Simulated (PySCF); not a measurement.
# The cost of calculations on C7H4ClFO

C7H4ClFO (SMILES O=C(F)c1ccc(Cl)cc1) has 14 atoms, and is taken here as neutral and with spin multiplicity 1. An NMR calculation at the PBE0/pcSseg-2 level (423 basis functions) took 79 s in PySCF, on 2 threads of an Intel Xeon at 2.6 GHz. Every run below took under five minutes.

Neighbour distances include: C–Cl 1.72 Å, C–F 1.35 Å, C–O 1.18 Å, C–C 1.38 to 1.47 Å. NMR calculations, computed with PySCF 2.14.0 (with in-house routines). Settings: pcSseg-2 (423 functions); density fitting. Each one ran with 2 threads of an Intel Xeon at 2.6 GHz.
- KT3: 95 s; mean C shielding 48.2 ppm, mean H shielding 23.84 ppm, HOMO–LUMO gap 3.89 eV
- B97-2: 68 s; mean C shielding 41.8 ppm, mean H shielding 23.60 ppm, HOMO–LUMO gap 5.41 eV
- PBE0 (also field gradients): 79 s; mean C shielding 39.6 ppm, mean H shielding 23.41 ppm, HOMO–LUMO gap 5.68 eV
- ωB97X-D: 91 s; mean C shielding 38.2 ppm, mean H shielding 23.49 ppm, HOMO–LUMO gap 9.09 eV

With matching settings and hardware, ωB97X-D took about as long as KT3. No ratio to KT3 is drawn for PBE0, since the runs differ in settings.

Each time is the wall time of a single run on a host shared with other jobs, which makes it rough. The results hold for the settings shown, and need not be converged.
